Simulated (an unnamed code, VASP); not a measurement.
# How long does r²SCAN take for Au6?

The system is a supercell of composition Au6. A relaxation of the atoms and part of the cell at the r²SCAN level (6 atoms, 18×18×6 k mesh) needed 1.7 min in the unnamed code, on 4 threads of an Intel Xeon Platinum 8488C (Sapphire Rapids).

Starting cell: 6 atoms, edges of 2.916, 2.916 and 14.287 Å, angles of 90°, 90° and 120°, 17.54 Å³ per atom. Relaxation of the atoms and part of the cell, computed with the unnamed code. Further output: fields on a grid. Settings: plane waves to 500 eV with PAW (an earlier set); an 18×18×6 k mesh; no spin polarisation. r²SCAN took 1.7 min on 4 threads of an Intel Xeon Platinum 8488C (Sapphire Rapids). Result: relaxed volume 17.51 Å³/atom, no gap.

Another structure of this composition: 6 atoms, edges of 2.940, 2.940 and 14.377 Å, angles of 90°, 90° and 120°, 17.94 Å³ per atom. Single point with forces, stress and fields on a grid, computed with VASP 6.6.1. Settings: plane waves to 400 eV with PAW (Au); an 18×18×6 k mesh; no spin polarisation; PBE. Result: no gap, pressure 0.0 GPa.

The r²SCAN run was launched with `dft run input.yaml --threads 4 --pin off --max-ram 10240MiB --backend cpu --events-out ev --progress --plain --runs-dir out`.

Times are wall-clock times, each measured once on a shared host, where other jobs can slow it. The unnamed code was a development build of December 2026, and later builds may differ in speed. Results belong to these settings; their convergence is not shown here.
